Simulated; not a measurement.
Timings for CaSi47C48: PBE, HSE06 and more

The system is a supercell of composition CaSi47C48 with a charge of +1 per cell. A run at the HSE06 level (96 atoms, 1×1×1 shifted k mesh) took 2.8 min, on 8 threads of an AMD EPYC 9R45 (Zen 5), building on an earlier run. Every run below took under five minutes.

Cell: 96 atoms, edges of 10.718, 10.718 and 10.129 Å, angles of 90°, 90° and 120°, 10.50 Å³ per atom. Single points with forces, computed with an electronic-structure code. Settings: spin-polarised; total moment held. Each one ran with 8 threads of an AMD EPYC 9R45 (Zen 5).

Method  Basis                         k mesh         Gap (eV)  Largest force (eV/Å)  Net moment (μB)  Wall time  Notes
PBE     PAW (an earlier set), 420 eV  2×2×2 shifted  0.27      0.089                 1.00             35 s       started from an earlier run; also populations, field gradients and analysis of states
r²SCAN  PAW (an earlier set), 500 eV  1×1×1 shifted  0.44      0.194                 1.00             22 s
HSE06   PAW (an earlier set), 420 eV  1×1×1 shifted  –         0.355                 –                2.8 min    started from an earlier run; also populations, field gradients and analysis of states

No ratio to PBE is drawn for r²SCAN or HSE06, since the runs differ in settings. At one k point in this cell, the results of HSE06 may be off.

The HSE06 run was launched with:
    dft run input.yaml --threads 8 --pin off --max-ram 19783MiB --backend cpu --events-out ev --progress --plain --runs-dir out

Each time is the wall time of a single run on a shared host, where other jobs can slow it. The program was a development build of December 2026, and later builds may differ in speed. With spin, its times can include a search for a lower state. Gaps lie between the cell's highest filled and lowest empty level on the k mesh. Results belong to these settings; their convergence is not shown here.
